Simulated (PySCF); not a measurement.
How long does PBE0 take for C4H6N2O?

C4H6N2O (SMILES C=CN=CC(N)=O) has 13 atoms, and is taken here as neutral and with spin multiplicity 1. An NMR calculation at the PBE0/pcSseg-1 level (149 basis functions) took 22 s in PySCF, on 1 thread of an Arm Neoverse V1. Every run below took under a minute.

Neighbour distances include: C–O 1.21 Å, C–N 1.26 to 1.36 Å, C–C 1.33 to 1.51 Å, N–H 1.01 Å. NMR calculations, computed with PySCF 2.14.0 (with in-house routines). Settings: pcSseg-1 (149 functions); density fitting. Hardware for each run: 1 thread of an Arm Neoverse V1.

Method  Mean C shielding (ppm)  Mean H shielding (ppm)  HOMO–LUMO gap (eV)  Wall time  Notes
PW91    45.0                    25.81                   2.73                22 s
PBE0    47.0                    25.76                   4.98                22 s       also field gradients, a triplet excitation and fields on a grid

No ratio is drawn from the two times, since the runs differ in settings.

Times are wall-clock times, each measured once on a host shared with other jobs, which makes it rough. Results belong to these settings; their convergence is not shown here.
